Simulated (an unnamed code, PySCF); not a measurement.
# C6H3NO2 at 6 levels of theory: results, times and hardware

C6H3NO2 (SMILES N#Cc1ccc(=O)oc1) has 12 atoms, and is taken here as neutral and with spin multiplicity 1. A run at the CCSD(T)/def2-SVP level (141 basis functions) needed 37 s in the unnamed code, on 4 threads of an Arm Neoverse V1.

Neighbour distances: C–O 1.20 to 1.40 Å, C–N 1.15 Å, C–C 1.35 to 1.45 Å, C–H 1.08 Å. NMR calculations, run with PySCF 2.14.0 (with in-house routines). Settings: density fitting. Hardware for each run: 1 thread of an Arm Neoverse V1.

| Method | Basis | Mean C shielding (ppm) | Mean H shielding (ppm) | HOMO–LUMO gap (eV) | Notes |
| --- | --- | --- | --- | --- | --- |
| BLYP | def2-SVP (141 functions) | 63.6 | 24.94 | 3.23 | also field gradients and a triplet excitation |
| BP86 | def2-SVP (141 functions) | 66.2 | 24.77 | 3.25 | also fields on a grid |
| PBE0 | pcSseg-1 (168 functions) | 49.6 | 24.33 | 5.14 | also field gradients |

No ratio to BLYP/def2-SVP is drawn for PBE0/pcSseg-1, since the runs differ in settings.

Another geometry was used too. Neighbour distances: C–O 1.19 to 1.43 Å, C–N 1.16 Å, C–C 1.36 to 1.45 Å, C–H 1.09 Å. Single points, run with the unnamed code. Each one ran with 4 threads of an Arm Neoverse V1.

| Method | Basis | Energy (hartree) | Correlation energy (hartree) | Wall time | Notes |
| --- | --- | --- | --- | --- | --- |
| MP2 | def2-TZVPP (321 functions) | −434.82360 | −1.55499 | 10 s | 9 frozen orbitals |
| CCSD(T) | def2-SVP (141 functions) | −434.11825 | −1.35169 | 37 s | 9 frozen orbitals |

No cost ratio is given, since the runs differ in settings.

Neighbour distances: C–O 1.20 to 1.40 Å, C–N 1.15 Å, C–C 1.35 to 1.45 Å, C–H 1.08 Å. Single point, run with the unnamed code. Settings: def2-SVP (141 functions); no search from other starts. r²SCAN-D4 took 1.9 s on 4 threads of an Arm Neoverse V1. Result: energy −435.05053 hartree.

The CCSD(T)/def2-SVP run was launched with `dft run input.yaml --threads 4 --pin off --max-ram 7830MiB --events-out events.jsonl --progress --plain --runs-dir runs`.

Each time is the wall time of a single run on a host shared with other jobs, which makes it rough. The unnamed code was a development build of December 2026, and later builds may differ in speed. Unless noted, its times include a search for a lower state from other starts. The results hold for the settings shown, and need not be converged.
